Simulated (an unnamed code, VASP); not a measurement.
MgO at 8 levels of theory: results, times and hardware

The system is a crystal of composition MgO. A run at the G₀W₀@PBE level (4 atoms, 6×6×4 k mesh) finished in 14 s in the unnamed code, on one NVIDIA H100 GPU and 2 threads of an AMD EPYC 7R13 (Zen 3).

Cell: 4 atoms, space group P6_3mc, edges of 3.288, 3.288 and 5.034 Å, angles of 90°, 90° and 120°, 11.79 Å³ per atom. Single points, computed with the unnamed code. Settings: no spin polarisation.

Method      Basis        k mesh   Gap (eV)  Pressure (GPa)  Largest force (eV/Å)  Wall time  Hardware                                            Notes
PBE         PAW, 420 eV  12×12×6  3.56      3.9             0.016                 3.1 s      2 threads, AMD EPYC 7R13 (Zen 3)                    also forces, stress, bands on a path and fields on a grid
r²SCAN      PAW, 500 eV  6×6×4    4.22      0.0             0.002                 2.6 s      4 threads, Arm Neoverse N1                          also forces and stress
HSE06       PAW, 420 eV  6×6×4    5.16      0.0             0.004                 36 s       1 × NVIDIA H100 + 2 threads, AMD EPYC 7R13 (Zen 3)  also forces, stress and bands on a path
PBE0        PAW, 420 eV  6×6×4    5.87      0.0             0.002                 65 s       2 threads, Arm Neoverse N1                          also forces, stress and bands on a path
G₀W₀@HSE06  PAW, 420 eV  6×6×4    6.64      –               –                     33 s       1 × NVIDIA H100 + 2 threads, AMD EPYC 7R13 (Zen 3)  258 empty bands; screening to 180 eV; contour deformation
G₀W₀@PBE    PAW, 420 eV  6×6×4    5.74      –               –                     14 s       1 × NVIDIA H100 + 2 threads, AMD EPYC 7R13 (Zen 3)  258 empty bands; screening to 180 eV; contour deformation
G₀W₀@PBE0   PAW, 420 eV  6×6×4    6.86      –               –                     28 s       1 × NVIDIA H100 + 2 threads, AMD EPYC 7R13 (Zen 3)  258 empty bands; screening to 180 eV; contour deformation

No ratio to PBE is drawn for the higher levels, since the runs differ in hardware and settings. The 6.64 eV of G₀W₀@HSE06 is a quasiparticle gap; its starting point has 5.16 eV.

Starting cell: 4 atoms, space group P6_3mc, edges of 3.314, 3.314 and 5.124 Å, angles of 90°, 90° and 120°, 12.18 Å³ per atom. Relaxations of cell and atoms, run with VASP 6.6.1. Settings: plane waves to 600 eV with PAW (Mg, O); a 12×12×4 k mesh; no spin polarisation.

Method  Relaxed volume (Å³/atom)  Gap (eV)
PBEsol  11.81                     3.37
r²SCAN  11.71                     4.24

The cell relaxes to 11.71 Å³ per atom with r²SCAN, against 11.81 with PBEsol.

Starting cell: 4 atoms, space group P6_3mc, edges of 3.288, 3.288 and 5.034 Å, angles of 90°, 90° and 120°, 11.79 Å³ per atom. Relaxation of cell and atoms, run with the unnamed code. Settings: plane waves to 420 eV with PAW; a 6×6×4 k mesh; no spin polarisation. HSE06 took 1.8 min on 2 threads of an Arm Neoverse N1. Result: relaxed volume 11.79 Å³/atom, gap 5.17 eV.

The HSE06 (relaxation) run was launched with:
    dft run input.yaml --threads 2 --pin off --max-ram 2211MiB --backend cpu --events-out ev --progress --plain --runs-dir out

Each time is the wall time of a single run on a shared host, where other jobs can slow it. Other jobs may have used the GPU too. The unnamed code was a development build of December 2026, and later builds may differ in speed. Gaps are read on the k mesh, which can miss the band edges. The results hold for the settings shown, and need not be converged.
